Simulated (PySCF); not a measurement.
# C11H13FO: results and run times by method

C11H13FO (SMILES O=C(F)CCCCc1ccccc1) has 26 atoms, and is taken here as neutral and with spin multiplicity 1. An NMR calculation at the PBE0/pcSseg-2 level (650 basis functions) took 89 s in PySCF, on 2 threads of an Arm Neoverse N1.

Neighbour distances: C–F 1.35 Å, C–O 1.18 Å, C–C 1.39 to 1.53 Å, C–H 1.09 to 1.10 Å. NMR calculations, run with PySCF 2.14.0 (with in-house routines). Settings: pcSseg-2 (650 functions); density fitting. Each one ran with 2 threads of an Arm Neoverse N1.
- KT3: 53 s; mean C shielding 83.6 ppm, mean H shielding 27.32 ppm, HOMO–LUMO gap 4.65 eV
- PBE0: 89 s; mean C shielding 79.2 ppm, mean H shielding 27.14 ppm, HOMO–LUMO gap 6.65 eV

No ratio is drawn from the two times, since the runs differ in settings.

Times are wall-clock times, each measured once on a shared host, where other jobs can slow it. Results belong to these settings; their convergence is not shown here.
